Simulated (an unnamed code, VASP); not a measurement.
# Timings for BaH6Te: r²SCAN

The system is a crystal of composition BaH6Te. A relaxation of cell and atoms at the r²SCAN+rVV10 level (8 atoms, 6×6×6 k mesh) took 31 min in VASP, with 1 MPI rank on an AMD EPYC (Zen 5).

Starting cell: 8 atoms, space group R-3m, edges of 4.721 Å, angles of 94.4°, 13.03 Å³ per atom. Relaxation of cell and atoms, run with VASP 6.6.1. Settings: plane waves to 600 eV with PAW (Ba_sv, H, Te); a 6×6×6 k mesh; no spin polarisation. r²SCAN+rVV10 took 31 min with 1 MPI rank on an AMD EPYC (Zen 5). Result: relaxed volume 14.12 Å³/atom, gap 0.39 eV.

The time of r²SCAN+rVV10 includes a first step with PBE, which took 40 s.

Starting cell: 8 atoms, edges of 4.767, 4.777 and 4.710 Å, angles of 94.4°, 93.2° and 94.5°, 13.30 Å³ per atom. Relaxation of cell and atoms, run with the unnamed code. Further output: fields on a grid. Settings: plane waves to 420 eV with PAW; a 4×4×4 k mesh; no spin polarisation; PBEsol. Result: relaxed volume 13.18 Å³/atom, gap 1.31 eV.

Each step of the r²SCAN+rVV10 run was launched with `mpirun -np 1 vasp_std > vasp.out`.

Each time is the wall time of a single run on a shared host, where other jobs can slow it. The unnamed code was a development build of December 2026. Gaps are read on the k mesh, which can miss the band edges. Results belong to these settings; their convergence is not shown here.
